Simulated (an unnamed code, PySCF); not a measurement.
# CH8AlNSi: results and run times by method

CH8AlNSi (SMILES C[N]([AlH2])[SiH3]) has 12 atoms, and is taken here as neutral and with spin multiplicity 1.

Neighbour distances include: Si–N 1.74 Å, Al–N 1.81 Å, C–N 1.46 Å, Si–H 1.47 Å. Single points, run with the unnamed code. Each run used 2 threads of an Intel Xeon at 2.7 GHz.
- r²SCAN-D4 (def2-SVP, 104 functions; no search from other starts): 2.1 s; energy −629.24374 hartree
- HF (STO-3G, 36 functions): 0.24 s; energy −620.44709 hartree

No ratio is drawn from the two times, since the runs differ in settings.

Neighbour distances include: Si–N 1.74 Å, Al–N 1.81 Å, C–N 1.46 Å, Si–H 1.47 Å. NMR calculation with field gradients, run with PySCF 2.14.0 (with in-house routines). Settings: pcSseg-1 (122 functions); density fitting; PBE0. Result: mean C shielding 152.6 ppm, mean H shielding 27.61 ppm, HOMO–LUMO gap 5.25 eV.

The r²SCAN-D4/def2-SVP run was launched with `dft run input.yaml --threads 2 --pin off --max-ram 4350MiB --events-out events.jsonl --progress --plain --runs-dir runs`.

Times are wall-clock times, each measured once on a host shared with other jobs, which makes it rough. The times of the unnamed code are those of a development build of December 2026. Unless noted, its times include a search for a lower state from other starts. Results belong to these settings; their convergence is not shown here.
